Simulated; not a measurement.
# C4H12O6Si4 at 3 levels of theory: results, times and hardware

C4H12O6Si4 has 26 atoms, and is taken here as neutral and with spin multiplicity 3, which need not be its ground state. A run at the PBE0-D4/def2-SVP level (272 basis functions) finished in 58 s, on 4 threads of an Arm Neoverse V2.

Neighbour distances: Si–O 1.68 Å, Si–C 1.83 Å, C–H 1.10 Å. Single points, run with an electronic-structure code. Settings: def2-SVP (272 functions); unrestricted; no search from other starts. Each one ran with 4 threads of an Arm Neoverse V2.

| Method | Energy (hartree) | Wall time | Notes |
| --- | --- | --- | --- |
| PBE-D4 | −1767.23795 | 75 s | started from an earlier run |
| r²SCAN-D4 | −1768.08277 | 2.9 min | started from an earlier run |
| PBE0-D4 | −1767.34500 | 58 s |  |

No ratio to PBE-D4 is drawn for r²SCAN-D4 or PBE0-D4, because of different settings or a start from an earlier run.

The PBE0-D4 run was launched with `dft run in.yaml --threads 4 --pin off --events-out ev --progress --plain --max-ram 6963MiB`.

Times are wall-clock times, each measured once on a shared host, where other jobs can slow it. The times of the program are those of a development build of December 2026. Results belong to these settings; their convergence is not shown here.
